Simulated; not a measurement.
What r²SCAN and CCSD(T) cost for C2H5Zn

C2H5Zn (SMILES [CH2]1[CH2][ZnH-]1) has 8 atoms, and is taken here with a charge of −1 and with spin multiplicity 1. A run at the CCSD(T)/def2-SVPD level (114 basis functions) took 19 s, on 2 threads of an Intel Xeon Platinum 8488C (Sapphire Rapids). Every run below took under a minute.

Neighbour distances: Zn–C 2.02 Å, C–C 1.55 Å, Zn–H 1.57 Å, C–H 1.10 Å. Single points, computed with an electronic-structure code. Each one ran with 2 threads of an Intel Xeon Platinum 8488C (Sapphire Rapids).

Method   Basis                        Energy (hartree)  Correlation energy (hartree)  Wall time  Notes
MP2      def2-TZVPPD (226 functions)  −1857.60379       −1.23766                      6.9 s      7 frozen orbitals
CCSD(T)  def2-SVPD (114 functions)    −1856.80078       −0.75533                      19 s       7 frozen orbitals

No ratio is drawn from the two times, since the runs differ in settings.

Another geometry was used too. Neighbour distances: Zn–C 2.00 Å, C–C 1.61 Å, Zn–H 1.61 Å, C–H 1.11 Å. Single point, computed with an electronic-structure code. Settings: def2-SVPD (114 functions); no search from other starts. r²SCAN-D4 took 1.6 s on 2 threads of an Intel Xeon Platinum 8488C (Sapphire Rapids). Result: energy −1858.17983 hartree.

The CCSD(T)/def2-SVPD run was launched with:
    dft run input.yaml --threads 2 --pin off --max-ram 4350MiB --events-out events.jsonl --progress --plain --runs-dir runs

Each time is the wall time of a single run on a host shared with other jobs, which makes it rough. The times of the program are those of a development build of December 2026. Unless noted, its times include a search for a lower state from other starts. Results belong to these settings; their convergence is not shown here.
